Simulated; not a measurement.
# Cu3Br4 at 6 levels of theory: results, times and hardware

Cu3Br4 has 7 atoms, and is taken here with a charge of −1 and with spin multiplicity 1. A run at the MP2/def2-SVPD level (266 basis functions) took 27 s, on 4 threads of an Arm Neoverse V1, building on an earlier run.

Neighbour distances: Cu–Br 2.27 to 2.49 Å, Cu–Cu 2.47 Å. Single points, run with an electronic-structure code. Settings: no search from other starts; started from an earlier run. Each one ran with 4 threads of an Arm Neoverse V1.
- PBE-D4 (def2-SVP, 221 functions; also forces): 7.0 s; energy −15214.37144 hartree, HOMO–LUMO gap 1.61 eV
- B97M-V (def2-SVP, 221 functions): 27 s; energy −15213.80875 hartree, HOMO–LUMO gap 1.90 eV
- r²SCAN-D4 (def2-SVP, 221 functions): 15 s; energy −15216.60595 hartree, HOMO–LUMO gap 1.94 eV
- PBE0-D4 (def2-SVP, 221 functions): 16 s; energy −15214.75241 hartree, HOMO–LUMO gap 3.96 eV
- r²SCANh-D4 (def2-SVP, 221 functions): 22 s; energy −15216.54451 hartree, HOMO–LUMO gap 2.89 eV
- MP2 (def2-SVPD, 266 functions; 63 frozen orbitals): 27 s; energy −15206.91009 hartree, correlation energy −1.93811 hartree

No ratio to PBE-D4/def2-SVP is drawn for the higher levels, since the runs differ in settings. The highest filled level lies above zero in at least one run, where the extra charge is then held only by the finite basis.

The MP2/def2-SVPD run was launched with `dft run in.yaml --threads 4 --pin off --events-out ev --progress --plain --max-ram 4787MiB`.

Times are wall-clock times, each measured once on a shared host, where other jobs can slow it. The times of the program are those of a development build of December 2026. The results hold for the settings shown, and need not be converged.
